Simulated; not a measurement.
# Timings for MnGa15As16: PBE, HSE06 and more

The system is a supercell of composition MnGa15As16. A run at the HSE06 level (32 atoms, 1×1×1 shifted k mesh) took 4.4 min, on one NVIDIA H100 GPU and 2 threads of an AMD EPYC 7R13 (Zen 3), building on an earlier run.

Cell: 32 atoms, edges of 9.812 Å, angles of 109.5°, 22.72 Å³ per atom. Single points with forces, run with an electronic-structure code. Settings: a 1×1×1 shifted k mesh; spin-polarised; total moment held. Each run used one NVIDIA H100 GPU and 2 threads of an AMD EPYC 7R13 (Zen 3).

| Method | Basis | Gap (eV) | Largest force (eV/Å) | Net moment (μB) | Wall time | Notes |
| --- | --- | --- | --- | --- | --- | --- |
| LDA | PAW (an earlier set), 420 eV | 0.04 | 0.213 | 2.00 | 29 s |  |
| PBE | PAW (an earlier set), 550 eV | 0.12 | 0.014 | 2.00 | 22 s |  |
| r²SCAN | PAW (an earlier set), 500 eV | none | 0.391 | 2.00 | 69 s |  |
| HSE06 | PAW (an earlier set), 420 eV | – | 0.691 | – | 4.4 min | started from an earlier run; also populations, field gradients and analysis of states |

No ratio to PBE is drawn for r²SCAN or HSE06, since the runs differ in settings. At one k point in this cell, the results of HSE06 may be off.

Another structure of this composition, at the start: 32 atoms, edges of 9.814 Å, angles of 109.5°, 22.74 Å³ per atom. Relaxation of the atoms, computed with an electronic-structure code. Further output: populations. Settings: plane waves to 500 eV with PAW; a 2×2×2 shifted k mesh; spin-polarised. r²SCAN took 10 min on 8 threads of an Arm Neoverse V1. Result: no gap, net moment 4.00 μB.

The r²SCAN (relaxation) run was launched with `dft run input.yaml --threads 8 --pin off --max-ram 20480MiB --backend cpu --events-out ev --progress --plain --runs-dir out`.

Times are wall-clock times, each measured once on a host shared with other jobs, which makes it rough. Other jobs may have used the GPU too. The program was a development build of December 2026, and later builds may differ in speed. With spin, its times can include a search for a lower state. Gaps lie between the cell's highest filled and lowest empty level on the k mesh. The 1×1×1 mesh is coarse, and a denser one would cost more. Some runs may not have reached the lowest state. Results belong to these settings; their convergence is not shown here.
